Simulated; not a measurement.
# CH3AlClSi: results and run times by method

CH3AlClSi has 7 atoms, and is taken here with a charge of +1 and with spin multiplicity 1. A run at the CCSD(T)/def2-TZVPP level (199 basis functions) took 61 s, on 2 threads of an Arm Neoverse V1. Every run below took under five minutes.

Neighbour distances include: Al–Si 2.80 Å, C–Cl 1.78 Å, Si–C 1.74 Å, Cl–H 1.31 Å. Single points, computed with an electronic-structure code. Settings: def2-TZVPP (199 functions). Each run used 2 threads of an Arm Neoverse V1.

| Method | Energy (hartree) | Correlation energy (hartree) | HOMO–LUMO gap (eV) | Wall time | Notes |
| --- | --- | --- | --- | --- | --- |
| PBE-D4 | −1031.16959 | – | – | 2.6 s |  |
| r²SCAN-D4 | −1031.56583 | – | – | 5.5 s |  |
| B3LYP-D4 | −1031.75346 | – | – | 3.5 s |  |
| PBE0-D4 | −1031.25054 | – | 3.81 | 3.9 s |  |
| ωB97M-V | −1031.60598 | – | – | 12 s |  |
| CCSD(T) | −1030.21910 | −0.59123 | – | 61 s | 16 frozen orbitals |

With matching settings and hardware, r²SCAN-D4 took about 2.2 times as long as PBE-D4, ωB97M-V about 4.5 times and CCSD(T) about 24 times.

The CCSD(T) run was launched with `dft run in.yaml --threads 2 --pin off --events-out ev --progress --plain --max-ram 4352MiB`.

Each time is the wall time of a single run on a shared host, where other jobs can slow it. The program was a development build of December 2026, and later builds may differ in speed. Unless noted, its times include a search for a lower state from other starts. The results hold for the settings shown, and need not be converged.
